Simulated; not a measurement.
# C2H6BLi: results and run times by method

C2H6BLi has 10 atoms, and is taken here as neutral and with spin multiplicity 1. A run at the CCSD(T)/def2-TZVPP level (196 basis functions) finished in 60 s, on 2 threads of an Arm Neoverse V1. Every run below took under five minutes.

Neighbour distances include: C–C 1.37 Å, B–C 1.85 to 1.86 Å, Li–C 1.97 Å, Li–B 2.15 Å. Single points, computed with an electronic-structure code. Settings: def2-TZVPP (196 functions). Hardware for each run: 2 threads of an Arm Neoverse V1.
- PBE-D4: 2.4 s; energy −111.99532 hartree
- r²SCAN-D4: 5.5 s; energy −112.09958 hartree
- B3LYP-D4: 3.0 s; energy −112.20127 hartree
- PBE0-D4: 2.9 s; energy −112.01925 hartree, HOMO–LUMO gap 5.18 eV
- ωB97M-V: 11 s; energy −112.09780 hartree
- CCSD(T) (3 frozen orbitals): 60 s; energy −111.90500 hartree, correlation energy −0.58124 hartree

On like hardware and at like settings, r²SCAN-D4 took about 2.3 times as long as PBE-D4, ωB97M-V about 4.5 times and CCSD(T) about 25 times.

The CCSD(T) run was launched with `dft run in.yaml --threads 2 --pin off --events-out ev --progress --plain --max-ram 4352MiB`.

Times are wall-clock times, each measured once on a host shared with other jobs, which makes it rough. The program was a development build of December 2026, and later builds may differ in speed. Unless noted, its times include a search for a lower state from other starts. Results belong to these settings; their convergence is not shown here.
